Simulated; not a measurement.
What HF and r²SCAN cost for C3H11Si2

C3H11Si2 (SMILES C[SiH+]C[SiH2]C) has 16 atoms, and is taken here with a charge of +1 and with spin multiplicity 1. A run at the r²SCAN-D4/def2-SVP level (133 basis functions) needed 2.7 s, on 2 threads of an Arm Neoverse V2. Every run below took under ten seconds.

Neighbour distances: Si–C 1.85 to 1.99 Å, Si–H 1.46 Å, C–H 1.09 Å. Single points, computed with an electronic-structure code. Hardware for each run: 2 threads of an Arm Neoverse V2.

Method     Basis                     Energy (hartree)  Wall time  Notes
r²SCAN-D4  def2-SVP (133 functions)  −699.25686        2.7 s      no search from other starts
HF         STO-3G (44 functions)     −689.69632        0.18 s

No cost ratio is given, since the runs differ in settings.

The r²SCAN-D4/def2-SVP run was launched with:
    dft run input.yaml --threads 2 --pin off --max-ram 4350MiB --events-out events.jsonl --progress --plain --runs-dir runs

Each time is the wall time of a single run on a shared host, where other jobs can slow it. The program was a development build of December 2026, and later builds may differ in speed. Unless noted, its times include a search for a lower state from other starts. Results belong to these settings; their convergence is not shown here.
